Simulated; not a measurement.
# Timings for ScSi2: PBE and r²SCAN

The system is a crystal of composition ScSi2. A relaxation of cell and atoms at the r²SCAN level (3 atoms, 6×6×6 k mesh) needed 25 s, on 1 thread of a virtual AMD Turin (Zen 5). Every run below took under a minute.

Starting cell: 3 atoms, space group I4/mmm, edges of 4.149 Å, angles of 125°, 125° and 81.5°, 15.37 Å³ per atom. Relaxations of cell and atoms, computed with an electronic-structure code. Settings: a 6×6×6 k mesh; no spin polarisation.
- PBE (plane waves to 420 eV with PAW): 29 s on 1 thread of an AMD EPYC 7R43 (Zen 3); relaxed volume 18.19 Å³/atom, no gap
- r²SCAN (plane waves to 500 eV with PAW): 25 s on 1 thread of a virtual AMD Turin (Zen 5); relaxed volume 18.27 Å³/atom, no gap

No ratio is drawn from the two times, since the runs differ in hardware and settings.

The r²SCAN run was launched with `dft run input.yaml --threads 1 --pin off --max-ram 3072MiB --backend cpu --events-out ev --progress --plain --runs-dir out`.

Each time is the wall time of a single run on a shared host, where other jobs can slow it. The times of the program are those of a development build of December 2026. The results hold for the settings shown, and need not be converged.
